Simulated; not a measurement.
# C4H2ClF3N2: results and run times by method

C4H2ClF3N2 (SMILES FC(F)(F)c1ncc(Cl)[nH]1) has 12 atoms, and is taken here as neutral and with spin multiplicity 1. A run at the CCSD(T)/def2-SVP level (154 basis functions) needed 3.2 min, on 2 threads of an Intel Xeon at 2.5 GHz (Skylake/Cascade Lake). Every run below took under five minutes.

Neighbour distances include: C–Cl 1.71 Å, C–F 1.35 to 1.36 Å, C–N 1.32 to 1.38 Å, C–C 1.39 to 1.50 Å. Single points, computed with an electronic-structure code. Hardware for each run: 2 threads of an Intel Xeon at 2.5 GHz (Skylake/Cascade Lake).
- MP2 (def2-TZVPP, 349 functions; 14 frozen orbitals): 78 s; energy −1021.53490 hartree, correlation energy −1.95561 hartree
- CCSD(T) (def2-SVP, 154 functions; 14 frozen orbitals): 3.2 min; energy −1020.35800 hartree, correlation energy −1.60667 hartree

No ratio is drawn from the two times, since the runs differ in settings.

Another geometry was used too. Neighbour distances include: C–Cl 1.70 Å, C–F 1.34 to 1.35 Å, C–N 1.31 to 1.37 Å, C–C 1.37 to 1.49 Å. Single point, computed with an electronic-structure code. Settings: def2-SVP (154 functions); no search from other starts. r²SCAN-D4 took 7.8 s on 2 threads of an Intel Xeon at 2.5 GHz (Skylake/Cascade Lake). Result: energy −1022.00475 hartree, HOMO–LUMO gap 5.09 eV.

The CCSD(T)/def2-SVP run was launched with `dft run input.yaml --threads 2 --pin off --max-ram 5220MiB --events-out events.jsonl --progress --plain --runs-dir runs`.

Each time is the wall time of a single run on a shared host, where other jobs can slow it. The times of the program are those of a development build of December 2026. Unless noted, its times include a search for a lower state from other starts. Results belong to these settings; their convergence is not shown here.
